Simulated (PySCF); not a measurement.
Timings for C6H7NOS: KT2 and PBE0

C6H7NOS (SMILES N#CC1C=CS(=O)CC1) has 16 atoms, and is taken here as neutral and with spin multiplicity 1. A TDDFT calculation at the PBE0/def2-SVPD level (246 basis functions) took 58 s in PySCF, on 1 thread of an Arm Neoverse V2. Every run below took under a minute.

Neighbour distances include: S–O 1.46 Å, C–S 1.82 to 1.86 Å, C–N 1.14 Å, C–C 1.32 to 1.54 Å. TDDFT calculations with polarisability, run with PySCF 2.14.0 (with in-house routines). Settings: def2-SVPD (246 functions); density fitting. Each run used 1 thread of an Arm Neoverse V2.

Method  Lowest singlet excitation (eV)  HOMO–LUMO gap (eV)  Wall time  Notes
KT2     3.78                            3.62                51 s       6 singlets and 2 triplets; Tamm–Dancoff
PBE0    4.53                            5.79                58 s       6 singlets and 2 triplets

No ratio is drawn from the two times, since the runs differ in settings.

Each time is the wall time of a single run on a shared host, where other jobs can slow it. The results hold for the settings shown, and need not be converged.
